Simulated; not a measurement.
# What PBE and CCSD(T) cost for CH5AlOS

CH5AlOS has 9 atoms, and is taken here as neutral and with spin multiplicity 1. A run at the CCSD(T)/def2-TZVPP level (216 basis functions) needed 51 s, on 4 threads of an Intel Xeon Platinum 8488C (Sapphire Rapids). Every run below took under a minute.

Neighbour distances include: Al–S 2.18 Å, Al–O 1.70 Å, Al–C 1.94 Å, S–H 1.34 Å. The geometry need not be a minimum. Single points, computed with an electronic-structure code. Each run used 4 threads of an Intel Xeon Platinum 8488C (Sapphire Rapids).

| Method | Basis | Energy (hartree) | Correlation energy (hartree) | HOMO–LUMO gap (eV) | Wall time | Notes |
| --- | --- | --- | --- | --- | --- | --- |
| LDA | def2-TZVPP (216 functions) | −753.79110 | – | – | 1.2 s |  |
| PBE-D4 | def2-TZVPP (216 functions) | −756.70492 | – | – | 1.7 s |  |
| B97M-V | def2-TZVPP (216 functions) | −756.96804 | – | – | 3.9 s |  |
| r²SCAN-D4 | def2-TZVPP (216 functions) | −757.03596 | – | – | 2.5 s |  |
| HF | STO-3G (33 functions) | −746.43727 | – | – | 0.15 s |  |
| B3LYP-D4 | def2-TZVPP (216 functions) | −757.20508 | – | – | 2.2 s |  |
| PBE0-D4 | def2-TZVPP (216 functions) | −756.76858 | – | 7.35 | 2.3 s |  |
| ωB97M-V | def2-TZVPP (216 functions) | −757.06232 | – | – | 6.5 s |  |
| PBE-QIDH | def2-TZVPP (216 functions) | −756.57741 | – | – | 5.5 s | 12 frozen orbitals |
| MP2 | def2-QZVPP (404 functions) | −756.03644 | −0.72949 | – | 19 s | 12 frozen orbitals |
| RPA@PBE | def2-TZVPP (216 functions) | −756.35390 | −1.11676 | – | 7.5 s | 12 frozen orbitals |
| CCSD(T) | def2-TZVPP (216 functions) | −756.02512 | −0.74226 | – | 51 s | 12 frozen orbitals |

At the same numerical settings on the same kind of machine, PBE-QIDH/def2-TZVPP took about 3.3 times as long as PBE-D4/def2-TZVPP, RPA@PBE/def2-TZVPP about 4.5 times and CCSD(T)/def2-TZVPP about 30 times. No ratio to PBE-D4/def2-TZVPP is drawn for MP2/def2-QZVPP, since the runs differ in settings.

The CCSD(T)/def2-TZVPP run was launched with `dft run in.yaml --threads 4 --pin off --events-out ev --progress --plain --max-ram 9574MiB`.

Times are wall-clock times, each measured once on a shared host, where other jobs can slow it. The times of the program are those of a development build of December 2026. Unless noted, its times include a search for a lower state from other starts. The results hold for the settings shown, and need not be converged.
